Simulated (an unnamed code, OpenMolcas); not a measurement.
C2H3AlO

C2H3AlO (SMILES C#[C][AlH][OH]) has 7 atoms, and is taken here as neutral and with spin multiplicity 3, which need not be its ground state.

Neighbour distances include: Al–O 1.64 Å, Al–C 1.95 Å, C–C 1.21 Å, Al–H 1.52 Å. Single points, computed with OpenMolcas 26.06. Settings: 6-311+G** (114 functions); unrestricted. Hardware for each run: 1 thread of an Arm Neoverse V1.

Method  Energy (hartree)  Dipole (D)  Wall time
PBE     −395.20386        12.26       2.1 min
SVWN5   −393.20969        1.20        2.0 min
TPSS    −395.57325        2.38        3.1 min
r²SCAN  −395.42140        2.45        2.7 min
HF      −394.14163        2.58        37 s

With matching settings and hardware, r²SCAN took about 1.3 times as long as PBE.

Another geometry was used too. Neighbour distances include: Al–O 1.70 Å, Al–C 1.91 Å, C–C 1.23 Å, Al–H 1.57 Å. Single point, computed with the unnamed code. Settings: def2-TZVPD (184 functions); unrestricted; PBE0. Result: energy −395.27289 hartree.

The PBE0/def2-TZVPD run was launched with:
    dft run input.yaml --threads 1 --pin off --max-ram 2610MiB --events-out events.jsonl --progress --plain --runs-dir runs

Each time is the wall time of a single run on a host shared with other jobs, which makes it rough. The unnamed code was a development build of December 2026. Results belong to these settings; their convergence is not shown here.
